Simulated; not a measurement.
# Rb3PtH5 at 4 levels of theory: results, times and hardware

The system is a crystal of composition Rb3PtH5. A run at the HSE06 level (18 atoms, 2×2×4 k mesh) needed 2.4 min, on one NVIDIA H100 GPU and 4 threads of an AMD EPYC 7R13 (Zen 3).

Cell: 18 atoms, space group P4/mbm, edges of 7.738, 7.738 and 5.947 Å, angles of 90°, 19.78 Å³ per atom. Single points with forces, stress and bands on a path, computed with an electronic-structure code. Settings: no spin polarisation. Each one ran with one NVIDIA H100 GPU and 4 threads of an AMD EPYC 7R13 (Zen 3).

| Method | Basis | k mesh | Gap (eV) | Pressure (GPa) | Largest force (eV/Å) | Wall time | Notes |
| --- | --- | --- | --- | --- | --- | --- | --- |
| PBE | PAW, 420 eV | 4×4×4 | 2.71 | 1.0 | 0.158 | 43 s |  |
| r²SCAN | PAW, 500 eV | 4×4×4 | 3.05 | 0.0 | 0.006 | 42 s |  |
| HSE06 | PAW, 420 eV | 2×2×4 | 3.72 | 0.4 | 0.003 | 2.4 min |  |
| PBE0 | PAW, 420 eV | 2×2×4 | 4.45 | 0.4 | 0.018 | 52 s | also fields on a grid |

No ratio to PBE is drawn for r²SCAN, HSE06 or PBE0, since the runs differ in settings. A busy host probably lengthened the runs of PBE, r²SCAN and HSE06.

Starting cell: 18 atoms, space group P4/mbm, edges of 7.853, 7.853 and 6.017 Å, angles of 90°, 20.62 Å³ per atom. Relaxation of cell and atoms, run with an electronic-structure code. Settings: plane waves to 500 eV with PAW; a 4×4×4 k mesh; no spin polarisation. r²SCAN took 54 s on one NVIDIA H100 GPU and 4 threads of an AMD EPYC 7R13 (Zen 3). Result: relaxed volume 19.78 Å³/atom, gap 3.05 eV.

A busy host probably lengthened the run of r²SCAN.

Each time is the wall time of a single run on a shared host, where other jobs can slow it. Other jobs may have used the GPU too. The times of the program are those of a development build of December 2026. Gaps are read on the k mesh, which can miss the band edges. Results belong to these settings; their convergence is not shown here.
